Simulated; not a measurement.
# The cost of calculations on CHFSiTe

CHFSiTe (SMILES FC#[Si][TeH]) has 5 atoms, and is taken here as neutral and with spin multiplicity 1. A geometry optimisation at the PBE0-D4/def2-TZVP level (155 basis functions) finished in 2.4 min, on 2 threads of an Arm Neoverse V1. Every run below took under five minutes.

Neighbour distances at the start: Si–Te 2.48 Å, Si–C 1.72 Å, C–F 1.33 Å, Te–H 1.66 Å. Geometry optimisations, computed with an electronic-structure code. Settings: core potential.

| Method | Basis | Energy (hartree) | Dipole (D) | Wall time | Hardware | Notes |
| --- | --- | --- | --- | --- | --- | --- |
| B3LYP | def2-SVP (77 functions) | −695.84049 | 0.30 | 40 s | 1 thread, Arm Neoverse V2 | no search from other starts |
| PBE0-D4 | def2-TZVP (155 functions) | −695.80047 | 1.28 | 2.4 min | 2 threads, Arm Neoverse V1 |  |

No cost ratio is given, since the runs differ in hardware and settings.

Neighbour distances at the start: Si–Te 2.54 Å, Si–C 1.71 Å, C–F 1.29 Å, Te–H 1.68 Å. Geometry optimisation, computed with an electronic-structure code. Settings: def2-SVP (77 functions); core potential. r²SCAN-D4 took 21 s on 1 thread of an Intel Xeon Platinum 8488C (Sapphire Rapids). Result: energy −695.75146 hartree, dipole 0.46 D.

The PBE0-D4/def2-TZVP run was launched with `dft run in.yaml --threads 2 --pin off --events-out ev --progress --plain --max-ram 4352MiB`.

Each time is the wall time of a single run on a shared host, where other jobs can slow it. The times of the program are those of a development build of December 2026. Unless noted, its times include a search for a lower state from other starts. Results belong to these settings; their convergence is not shown here.
